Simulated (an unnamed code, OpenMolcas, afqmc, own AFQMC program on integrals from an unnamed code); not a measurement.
# InHCl2: results and run times by method

InHCl2 has 4 atoms, and is taken here with a charge of +1 and with spin multiplicity 2. A run at the AFQMC/CISD/def2-TZVP level (130 basis functions) finished in afqmc, on one NVIDIA H100 GPU and 2 threads of an AMD EPYC 7R13 (Zen 3), building on an earlier run.

Neighbour distances: In–Cl 2.31 Å, In–H 1.69 Å. Single points, computed with the unnamed code. Settings: unrestricted; core potential.

| Method | Basis | Energy (hartree) | Correlation energy (hartree) | Wall time | Hardware | Notes |
| --- | --- | --- | --- | --- | --- | --- |
| PBE | def2-TZVP (130 functions) | −1110.49493 | – | 23 s | 1 thread, AMD EPYC 7R13 (Zen 3) |  |
| r²SCAN | def2-TZVP (130 functions) | −1110.87503 | – | 58 s | 1 thread, AMD EPYC 7R13 (Zen 3) |  |
| B3LYP | def2-TZVP (130 functions) | −1110.95532 | – | 36 s | 1 thread, AMD EPYC 7R13 (Zen 3) |  |
| PBE0 | def2-TZVP (130 functions) | −1110.55256 | – | 17 s | 1 thread, AMD EPYC 7R13 (Zen 3) |  |
| ωB97M-V | def2-TZVP (130 functions) | −1110.74204 | – | 1.8 min | 1 thread, AMD EPYC 7R13 (Zen 3) |  |
| B2PLYP | def2-TZVP (130 functions) | −1110.30037 | – | 77 s | 1 thread, AMD EPYC 7R13 (Zen 3) | 19 frozen orbitals |
| CCSD(T) | def2-TZVPP (148 functions) | −1109.00825 | −0.46772 | 42 s | 1 × NVIDIA H100 + 1 thread, AMD EPYC 7R13 (Zen 3) | 19 frozen orbitals |
| CCSD(T) | def2-QZVPP (252 functions) | −1109.07591 | −0.50760 | 2.3 min | 1 × NVIDIA H100 + 1 thread, AMD EPYC 7R13 (Zen 3) | 19 frozen orbitals |

No ratio to PBE/def2-TZVP is drawn for the higher levels, because of different hardware or settings or searches for a lower state.

The geometry is the same as above. Single point, run with afqmc (an in-house AFQMC program). Settings: def2-TZVP (130 functions); unrestricted; 17 correlated electrons; integrals made beforehand. AFQMC/CISD (phaseless, with the CISD trial state; statistical error 0.41 millihartree). Result: energy −1109.00317 hartree.

Another geometry was used too. Neighbour distances: In–Cl 2.29 Å, In–H 1.71 Å. Single points, computed with OpenMolcas 26.06. Settings: def2-SVPD (94 functions); unrestricted; core potential. Hardware for each run: 1 thread of an AMD EPYC 7R13 (Zen 3).

| Method | Energy (hartree) |
| --- | --- |
| PBE | −1110.17159 |
| r²SCAN | −1110.55726 |
| HF | −1108.19842 |
| PBE0 | −1110.23321 |

The AFQMC/CISD/def2-TZVP run was launched with `afqmc ham --method phaseless --trial cisd --walkers 1100 --populations 20 --least-time 60 --time-step 0.005 --steps-per-block 50 --equilibration-blocks 28 --max-blocks 4000 --target-error 0.00024 --factor-cut 1e-05 --start spin_pure --seed 3238 --release-times 0.24,0.51,0.99,1.5 --release-step 0.03 --release-every 4 --taylor-order 6`.

Times are wall-clock times, each measured once on a shared host, where other jobs can slow it. Other jobs may have used the GPU too. The times of the unnamed code are those of a development build of December 2026. Unless noted, its times include a search for a lower state from other starts. The results hold for the settings shown, and need not be converged.
